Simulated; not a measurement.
# How long does CCSD(T) take for C3H6ClN?

C3H6ClN (SMILES CC=C(N)Cl) has 11 atoms, and is taken here as neutral and with spin multiplicity 1. A run at the CCSD(T)/def2-TZVPP level (250 basis functions) finished in 2.2 min, on 4 threads of an Arm Neoverse V1. Every run below took under five minutes.

Neighbour distances include: C–Cl 1.73 Å, C–N 1.38 Å, C–C 1.33 to 1.49 Å, N–H 1.01 Å. Single points, computed with an electronic-structure code. Hardware for each run: 4 threads of an Arm Neoverse V1.

| Method | Basis | Energy (hartree) | Correlation energy (hartree) | HOMO–LUMO gap (eV) | Dipole (D) | Wall time | Notes |
| --- | --- | --- | --- | --- | --- | --- | --- |
| PBE-D4 | def2-TZVPP (250 functions) | −632.54437 | – | 4.75 | 2.13 | 2.5 s | also forces |
| r²SCAN-D4 | def2-TZVPP (250 functions) | −632.81637 | – | 5.18 | 2.22 | 4.3 s | also forces |
| PBE0-D4 | def2-TZVPP (250 functions) | −632.59662 | – | 6.86 | – | 2.7 s |  |
| ωB97M-V | def2-TZVPP (250 functions) | −632.84378 | – | 10.60 | 2.13 | 10 s | also forces |
| ωB97X-V | def2-TZVPP (250 functions) | −632.82629 | – | 11.14 | – | 7.0 s |  |
| B2PLYP | def2-TZVPP (250 functions) | −632.66360 | – | – | – | 5.5 s | 9 frozen orbitals |
| MP2 | def2-QZVPP (478 functions) | −632.09338 | −0.96975 | – | – | 21 s | 9 frozen orbitals |
| CCSD(T) | def2-TZVPP (250 functions) | −632.09071 | −0.98790 | – | – | 2.2 min | 9 frozen orbitals |

On like hardware and at like settings, r²SCAN-D4/def2-TZVPP took about 1.8 times as long as PBE-D4/def2-TZVPP, and ωB97M-V/def2-TZVPP about 4.1 times. No ratio to PBE-D4/def2-TZVPP is drawn for the other higher levels, since the runs differ in settings.

The CCSD(T)/def2-TZVPP run was launched with `dft run in.yaml --threads 4 --pin off --events-out ev --progress --plain --max-ram 10444MiB`.

Each time is the wall time of a single run on a shared host, where other jobs can slow it. The times of the program are those of a development build of December 2026. Unless noted, its times include a search for a lower state from other starts. Results belong to these settings; their convergence is not shown here.
